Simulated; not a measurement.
# Timings for B2H4Br2: HF and r²SCAN

B2H4Br2 (SMILES BBBr.Br) has 8 atoms, and is taken here as neutral and with spin multiplicity 1. A run at the r²SCAN-D4/def2-SVP level (112 basis functions) took 1.9 s, on 2 threads of an Arm Neoverse V1.

Neighbour distances: B–Br 1.87 Å, B–B 1.63 Å, Br–H 1.40 Å, B–H 1.17 to 1.18 Å. No bond of normal length joins B2H3Br and HBr, which come within 2.77 Å. Single points, run with an electronic-structure code. Each run used 2 threads of an Arm Neoverse V1.

| Method | Basis | Energy (hartree) | Wall time | Notes |
| --- | --- | --- | --- | --- |
| r²SCAN-D4 | def2-SVP (112 functions) | −5199.66919 | 1.9 s | no search from other starts |
| HF | STO-3G (50 functions) | −5140.38169 | 0.24 s |  |

No cost ratio is given, since the runs differ in settings.

The r²SCAN-D4/def2-SVP run was launched with `dft run input.yaml --threads 2 --pin off --max-ram 4350MiB --events-out events.jsonl --progress --plain --runs-dir runs`.

Each time is the wall time of a single run on a host shared with other jobs, which makes it rough. The program was a development build of December 2026, and later builds may differ in speed. Unless noted, its times include a search for a lower state from other starts. Results belong to these settings; their convergence is not shown here.
